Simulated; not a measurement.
What PBE and HSE06 cost for Ca4Bi2O

The system is a crystal of composition Ca4Bi2O. A run at the HSE06 level (7 atoms, 4×4×4 k mesh) finished in 3.1 min, on 4 threads of an Arm Neoverse V1. Every run below took under five minutes.

Cell: 7 atoms, space group I4/mmm, edges of 8.911 Å, angles of 149.2°, 149.2° and 44.1°, 26.45 Å³ per atom. Single points with forces, stress and bands on a path, run with an electronic-structure code. Settings: no spin polarisation. Each one ran with 4 threads of an Arm Neoverse V1.

Method  Basis        k mesh  Gap (eV)  Pressure (GPa)  Largest force (eV/Å)  Wall time  Notes
PBE     PAW, 420 eV  8×8×8   0.81      0.9             0.081                 14 s       also fields on a grid
r²SCAN  PAW, 500 eV  8×8×8   1.19      0.0             0.002                 20 s
HSE06   PAW, 420 eV  4×4×4   1.46      0.2             0.017                 3.1 min
PBE0    PAW, 420 eV  4×4×4   2.08      0.2             0.014                 3.1 min

No ratio to PBE is drawn for r²SCAN, HSE06 or PBE0, since the runs differ in settings.

Starting cell: 7 atoms, space group I4/mmm, edges of 8.967 Å, angles of 149.2°, 149.2° and 44.1°, 26.92 Å³ per atom. Relaxation of cell and atoms, computed with an electronic-structure code. Further output: fields on a grid. Settings: plane waves to 500 eV with PAW; an 8×8×8 k mesh; no spin polarisation. r²SCAN took 86 s on 4 threads of an Arm Neoverse V1. Result: relaxed volume 26.45 Å³/atom, gap 1.19 eV.

The HSE06 run was launched with:
    dft run input.yaml --threads 4 --pin off --max-ram 5529MiB --backend cpu --events-out ev --progress --plain --runs-dir out

Times are wall-clock times, each measured once on a host shared with other jobs, which makes it rough. The times of the program are those of a development build of December 2026. Gaps are read on the k mesh, which can miss the band edges. Results belong to these settings; their convergence is not shown here.
